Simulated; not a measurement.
# What HF and r²SCAN cost for C2FLiS

C2FLiS (SMILES F[C+]1[Li-][C]1=S) has 5 atoms, and is taken here as neutral and with spin multiplicity 3, which need not be its ground state. A run at the r²SCAN-D4/def2-SVP level (69 basis functions) needed 4.5 s, on 1 thread of an Arm Neoverse V1. Every run below took under ten seconds.

Neighbour distances: C–S 1.64 Å, C–F 1.38 Å, C–C 1.36 Å, Li–C 1.93 to 2.14 Å. Single points, computed with an electronic-structure code. Settings: unrestricted. Each run used 1 thread of an Arm Neoverse V1.
- r²SCAN-D4 (def2-SVP, 69 functions; no search from other starts): 4.5 s; energy −581.27183 hartree
- HF (STO-3G, 29 functions): 0.54 s; energy −573.24204 hartree

No cost ratio is given, since the runs differ in settings.

The r²SCAN-D4/def2-SVP run was launched with `dft run input.yaml --threads 1 --pin off --max-ram 2610MiB --events-out events.jsonl --progress --plain --runs-dir runs`.

Each time is the wall time of a single run on a shared host, where other jobs can slow it. The times of the program are those of a development build of December 2026. Unless noted, its times include a search for a lower state from other starts. Results belong to these settings; their convergence is not shown here.
